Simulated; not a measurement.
# BSiH3F at 6 levels of theory: results, times and hardware

BSiH3F has 6 atoms, and is taken here as neutral and with spin multiplicity 2. A run at the CCSD(T)/def2-SVP level (61 basis functions) finished in 3.6 s, on 1 thread of an Arm Neoverse V2. Every run below took under a minute.

Neighbour distances: Si–F 1.63 Å, B–Si 1.97 Å, Si–H 1.50 Å, B–H 1.20 Å. Single points, computed with an electronic-structure code. Settings: def2-SVP (61 functions); unrestricted. Each one ran with 1 thread of an Arm Neoverse V2.
- PBE: 2.2 s; energy −415.43825 hartree
- HF: 1.1 s; energy −414.57361 hartree
- B3LYP: 2.8 s; energy −415.76250 hartree
- ωB97M-V: 12 s; energy −415.66253 hartree
- MP2 (7 frozen orbitals): 0.99 s; energy −414.91311 hartree, correlation energy −0.33950 hartree
- CCSD(T) (7 frozen orbitals): 3.6 s; energy −414.95564 hartree, correlation energy −0.38203 hartree

No ratio to PBE is drawn for the higher levels, because of different settings or searches for a lower state. MP2 gives 89 % of the correlation energy of CCSD(T).

The CCSD(T) run was launched with `dft run molecule.yaml --threads 1 --pin off --max-ram 3480MiB --events-out events.jsonl --progress --plain --runs-dir runs`.

Each time is the wall time of a single run on a host shared with other jobs, which makes it rough. The times of the program are those of a development build of December 2026. Unless noted, its times include a search for a lower state from other starts. The results hold for the settings shown, and need not be converged.
